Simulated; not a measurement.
# Sn2Ge3: results and run times by method

The system is a crystal of composition Sn2Ge3. A run at the r²SCAN level (5 atoms, 12×12×4 k mesh) needed 24 s, on 1 thread of an Intel Xeon 6975P-C (Granite Rapids). Every run below took under five minutes.

Cell: 5 atoms, space group P-3m1, edges of 4.034, 4.034 and 8.663 Å, angles of 90°, 90° and 120°, 24.42 Å³ per atom. Single points with forces and stress, run with an electronic-structure code. Settings: a 12×12×4 k mesh; no spin polarisation. Hardware for each run: 1 thread of an Intel Xeon 6975P-C (Granite Rapids).

| Method | Basis | Gap (eV) | Pressure (GPa) | Largest force (eV/Å) | Wall time | Notes |
| --- | --- | --- | --- | --- | --- | --- |
| PBE | PAW, 420 eV | none | 0.0 | 0.004 | 77 s | also bands on a path, DOS, Bader charges, populations and fields on a grid |
| r²SCAN | PAW, 500 eV | none | −2.0 | 0.164 | 24 s |  |

No cost ratio is given, since the runs differ in settings.

The r²SCAN run was launched with `dft run input.yaml --threads 1 --pin off --max-ram 2560MiB --backend cpu --events-out ev --progress --plain --runs-dir out`.

Each time is the wall time of a single run on a shared host, where other jobs can slow it. The times of the program are those of a development build of December 2026. Results belong to these settings; their convergence is not shown here.
